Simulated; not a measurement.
C2H2AlFTe at 2 levels of theory: results, times and hardware

C2H2AlFTe has 7 atoms, and is taken here with a charge of +1 and with spin multiplicity 2. A run at the ωB97M-V/def2-TZVPP level (213 basis functions) needed 17 s, on 4 threads of an Arm Neoverse V2.

Neighbour distances include: Al–Te 2.43 Å, C–Te 2.26 Å, Al–F 1.64 Å, Al–C 1.88 Å. Single point with forces, computed with an electronic-structure code. Settings: def2-TZVPP (213 functions); unrestricted; core potential. ωB97M-V took 17 s on 4 threads of an Arm Neoverse V2. Result: energy −687.44457 hartree.

Another geometry was used too. Neighbour distances include: Al–Te 2.38 Å, C–Te 2.24 Å, Al–F 1.64 Å, Al–C 1.86 Å. The geometry need not be a minimum. Single point with forces, computed with an electronic-structure code. Settings: def2-TZVP (192 functions); unrestricted; core potential. r²SCAN0 took 13 s on 4 threads of an Arm Neoverse V2. Result: energy −687.47379 hartree.

The ωB97M-V/def2-TZVPP run was launched with:
    dft run in.yaml --threads 4 --pin off --events-out ev --progress --plain --max-ram 10444MiB

Times are wall-clock times, each measured once on a shared host, where other jobs can slow it. The program was a development build of December 2026, and later builds may differ in speed. Unless noted, its times include a search for a lower state from other starts. Results belong to these settings; their convergence is not shown here.
